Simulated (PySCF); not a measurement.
# C2H8O3SSi at 2 levels of theory: results, times and hardware

C2H8O3SSi (SMILES CS(=O)CO[SiH2]O) has 15 atoms, and is taken here as neutral and with spin multiplicity 1. An NMR calculation at the PBE0/pcSseg-1 level (173 basis functions) needed 64 s in PySCF, on 1 thread of an Intel Xeon at 2.5 GHz. Every run below took under five minutes.

Neighbour distances include: S–O 1.48 Å, C–S 1.83 to 1.88 Å, Si–O 1.61 to 1.66 Å, C–O 1.36 Å. NMR calculation with field gradients, computed with PySCF 2.14.0 (with in-house routines). Settings: pcSseg-1 (173 functions); density fitting. PBE0 took 64 s on 1 thread of an Intel Xeon at 2.5 GHz. Result: mean C shielding 124.6 ppm, mean H shielding 27.56 ppm, HOMO–LUMO gap 7.57 eV.

Neighbour distances include: S–O 1.48 Å, C–S 1.83 to 1.88 Å, Si–O 1.61 to 1.66 Å, C–O 1.36 Å. NMR calculation, computed with PySCF 2.14.0 (with in-house routines). Settings: pcSseg-1 (173 functions); density fitting; continuum solvent, acetone. KT2 took 16 s on 1 thread of an Intel Xeon 6975P-C (Granite Rapids). Result: mean C shielding 122.4 ppm, mean H shielding 27.34 ppm, HOMO–LUMO gap 5.41 eV.

Times are wall-clock times, each measured once on a host shared with other jobs, which makes it rough. Results belong to these settings; their convergence is not shown here.
